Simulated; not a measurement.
# MgAlBH3OF: results and run times by method

MgAlBH3OF has 8 atoms, and is taken here as neutral and with spin multiplicity 1. A run at the CCSD(T)/def2-SVP level (93 basis functions) needed 11 s, on 1 thread of an Arm Neoverse V2. Every run below took under a minute.

Neighbour distances include: Mg–Al 2.97 Å, Al–F 1.67 Å, Al–O 1.74 Å, B–O 1.32 Å. Single points, run with an electronic-structure code. Each run used 1 thread of an Arm Neoverse V2.
- PBE0 (def2-TZVPD, 222 functions; also forces): 13 s; energy −644.03775 hartree, HOMO–LUMO gap 4.01 eV, dipole 3.94 D
- MP2 (def2-TZVPP, 209 functions; 9 frozen orbitals): 6.6 s; energy −643.37732 hartree, correlation energy −0.86401 hartree
- CCSD(T) (def2-SVP, 93 functions; 9 frozen orbitals): 11 s; energy −642.70709 hartree, correlation energy −0.60195 hartree

No ratio to PBE0/def2-TZVPD is drawn for MP2/def2-TZVPP or CCSD(T)/def2-SVP, since the runs differ in settings.

Another geometry was used too. Neighbour distances include: Mg–Al 2.46 Å, Al–F 1.67 Å, Al–O 1.71 Å, B–O 1.31 Å. Single point, computed with an electronic-structure code. Settings: def2-SVP (93 functions); no search from other starts. r²SCAN-D4 took 3.6 s on 1 thread of an Arm Neoverse V2. Result: energy −643.89846 hartree.

The CCSD(T)/def2-SVP run was launched with `dft run input.yaml --threads 1 --pin off --max-ram 2610MiB --events-out events.jsonl --progress --plain --runs-dir runs`.

Times are wall-clock times, each measured once on a shared host, where other jobs can slow it. The program was a development build of December 2026, and later builds may differ in speed. Unless noted, its times include a search for a lower state from other starts. The results hold for the settings shown, and need not be converged.
